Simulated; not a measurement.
# Timings for C2H6AlN: PBEsol and HSE06

C2H6AlN has 10 atoms, and is taken here as neutral and with spin multiplicity 3, which need not be its ground state. A run at the HSE06-D4/x2c-TZVPPall level (219 basis functions) took 14 s, on 2 threads of an AMD EPYC 7B13 (Zen 3).

Neighbour distances include: Al–N 1.99 Å, Al–C 1.89 to 1.93 Å, C–N 1.51 Å, C–C 1.54 Å. Single point, run with an electronic-structure code. Settings: x2c-TZVPPall (219 functions); unrestricted. HSE06-D4 took 14 s on 2 threads of an AMD EPYC 7B13 (Zen 3). Result: energy −377.07869 hartree.

Another geometry was used too. Neighbour distances include: Al–N 1.90 Å, Al–C 1.67 to 1.76 Å, C–N 1.36 Å, C–C 1.73 Å. No bond of normal length joins C2H4AlN, H and H, which come within 1.34 Å. The geometry need not be a minimum. Single point with forces, run with an electronic-structure code. Settings: cc-pVTZ (208 functions); unrestricted. PBEsol-D4 took 14 s on 2 threads of an AMD EPYC 7B13 (Zen 3). Result: energy −375.34829 hartree, dipole 1.75 D.

The HSE06-D4/x2c-TZVPPall run was launched with `dft run in.yaml --threads 2 --pin off --events-out ev --progress --plain --max-ram 4352MiB`.

Each time is the wall time of a single run on a host shared with other jobs, which makes it rough. The times of the program are those of a development build of December 2026. Unless noted, its times include a search for a lower state from other starts. Results belong to these settings; their convergence is not shown here.
